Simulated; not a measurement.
The cost of calculations on BSi2H6OF3

BSi2H6OF3 has 13 atoms, and is taken here as neutral and with spin multiplicity 1. A run at the r²SCAN-D4/def2-SVP level (136 basis functions) took 2.9 s, on 2 threads of an Arm Neoverse V1. Every run below took under ten seconds.

Neighbour distances include: Si–F 1.58 to 1.63 Å, Si–O 1.62 Å, B–Si 1.94 Å, Si–H 1.43 to 1.47 Å. No bond of normal length joins BSiH4F and SiH2OF2, which come within 2.33 Å. Single points, run with an electronic-structure code. Each run used 2 threads of an Arm Neoverse V1.

Method     Basis                     Energy (hartree)  HOMO–LUMO gap (eV)  Wall time  Notes
r²SCAN-D4  def2-SVP (136 functions)  −981.64057        5.12                2.9 s      no search from other starts
HF         STO-3G (49 functions)     −967.06545        –                   0.28 s

No ratio is drawn from the two times, since the runs differ in settings.

The r²SCAN-D4/def2-SVP run was launched with:
    dft run input.yaml --threads 2 --pin off --max-ram 6090MiB --events-out events.jsonl --progress --plain --runs-dir runs

Times are wall-clock times, each measured once on a host shared with other jobs, which makes it rough. The program was a development build of December 2026, and later builds may differ in speed. Unless noted, its times include a search for a lower state from other starts. Results belong to these settings; their convergence is not shown here.
